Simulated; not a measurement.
# The cost of calculations on CH6FNOSi

CH6FNOSi (SMILES NCO[SiH2]F) has 11 atoms, and is taken here as neutral and with spin multiplicity 1. A run at the CCSD(T)/def2-TZVPP level (250 basis functions) took 2.7 min, on 4 threads of an Arm Neoverse V2.

Neighbour distances include: Si–F 1.60 Å, Si–O 1.62 Å, C–O 1.44 Å, C–N 1.42 Å. Single points, computed with an electronic-structure code. Hardware for each run: 4 threads of an Arm Neoverse V2.

| Method | Basis | Energy (hartree) | Correlation energy (hartree) | HOMO–LUMO gap (eV) | Dipole (D) | Wall time | Notes |
| --- | --- | --- | --- | --- | --- | --- | --- |
| BLYP-D4 | def2-TZVPP (250 functions) | −561.21034 | – | 5.99 | – | 1.8 s |  |
| revPBE-D4 | def2-TZVPP (250 functions) | −561.12453 | – | 6.09 | – | 1.7 s |  |
| B97M-V | def2-TZVPP (250 functions) | −561.11505 | – | 6.68 | – | 7.5 s |  |
| r²SCAN-D4 | def2-TZVPP (250 functions) | −561.10163 | – | 6.85 | 0.59 | 4.2 s | also forces |
| BHLYP-D4 | def2-TZVPP (250 functions) | −561.14185 | – | 10.60 | – | 2.7 s |  |
| HSE06-D4 | def2-TZVPP (250 functions) | −560.83310 | – | 7.62 | – | 2.9 s |  |
| PBE0-D4 | def2-TZVPP (250 functions) | −560.85284 | – | 8.40 | – | 2.6 s |  |
| B2PLYP | def2-TZVPP (250 functions) | −560.96073 | – | – | – | 5.0 s | 9 frozen orbitals |
| MP2 | def2-QZVPP (478 functions) | −560.38256 | −1.07313 | – | – | 19 s | 9 frozen orbitals |
| RPA@PBE | def2-TZVPP (250 functions) | −560.80669 | −1.58458 | – | – | 4.5 s | 9 frozen orbitals |
| CCSD(T) | def2-TZVPP (250 functions) | −560.34716 | −1.06053 | – | – | 2.7 min | 9 frozen orbitals |

On like hardware and at like settings, B2PLYP/def2-TZVPP took about 2.8 times as long as BLYP-D4/def2-TZVPP, RPA@PBE/def2-TZVPP about 2.6 times and CCSD(T)/def2-TZVPP about 90 times. No ratio to BLYP-D4/def2-TZVPP is drawn for r²SCAN-D4/def2-TZVPP or MP2/def2-QZVPP, since the runs differ in settings.

The CCSD(T)/def2-TZVPP run was launched with `dft run in.yaml --threads 4 --pin off --events-out ev --progress --plain --max-ram 10444MiB`.

Times are wall-clock times, each measured once on a shared host, where other jobs can slow it. The program was a development build of December 2026, and later builds may differ in speed. Unless noted, its times include a search for a lower state from other starts. The results hold for the settings shown, and need not be converged.
